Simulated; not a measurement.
# C2H6BeO2: results and run times by method

C2H6BeO2 has 11 atoms, and is taken here as neutral and with spin multiplicity 1. A run at the CCSD(T)/def2-TZVPP level (227 basis functions) finished in 5.2 min, on 4 threads of an Arm Neoverse V1, building on an earlier run. Every run below took under ten minutes.

Neighbour distances: C–O 1.37 Å, Be–O 1.40 Å, C–H 1.11 Å. Single points, run with an electronic-structure code. Settings: no search from other starts. Each one ran with 4 threads of an Arm Neoverse V1.

| Method | Basis | Energy (hartree) | Correlation energy (hartree) | HOMO–LUMO gap (eV) | Wall time | Notes |
| --- | --- | --- | --- | --- | --- | --- |
| LDA | def2-TZVP (179 functions) | −243.15937 | – | 5.56 | 0.80 s | started from an earlier run |
| BLYP-D4 | def2-TZVP (179 functions) | −245.14434 | – | 5.41 | 1.6 s | started from an earlier run |
| r²SCAN-D4 | def2-TZVP (179 functions) | −245.06520 | – | 6.38 | 2.6 s | started from an earlier run |
| HF | 6-31G (57 functions) | −243.60289 | – | 15.90 | 0.20 s |  |
| PBE0-D4 | def2-TZVP (179 functions) | −244.91638 | – | 7.65 | 1.6 s | started from an earlier run |
| r²SCANh-D4 | def2-TZVP (179 functions) | −245.05301 | – | 7.13 | 2.6 s | started from an earlier run |
| ωB97M-V | def2-TZVP (179 functions) | −245.10039 | – | 10.78 | 5.5 s | started from an earlier run |
| PBE-QIDH | def2-TZVP (179 functions) | −244.87908 | – | – | 2.7 s | 4 frozen orbitals; started from an earlier run |
| MP2 | def2-TZVP (179 functions) | −244.65636 | −0.87446 | – | 1.2 s | 4 frozen orbitals; started from an earlier run |
| RPA@PBE | def2-TZVP (179 functions) | −245.14146 | −1.40810 | – | 3.0 s | 4 frozen orbitals; started from an earlier run |
| CCSD(T) | def2-TZVPP (227 functions) | −244.73991 | −0.95587 | – | 5.2 min | 4 frozen orbitals; started from an earlier run |

No ratio to LDA/def2-TZVP is drawn for the higher levels, because of different settings or a start from an earlier run.

The CCSD(T)/def2-TZVPP run was launched with `dft run in.yaml --threads 4 --pin off --events-out ev --progress --plain --max-ram 3916MiB`.

Each time is the wall time of a single run on a shared host, where other jobs can slow it. The times of the program are those of a development build of December 2026. The results hold for the settings shown, and need not be converged.
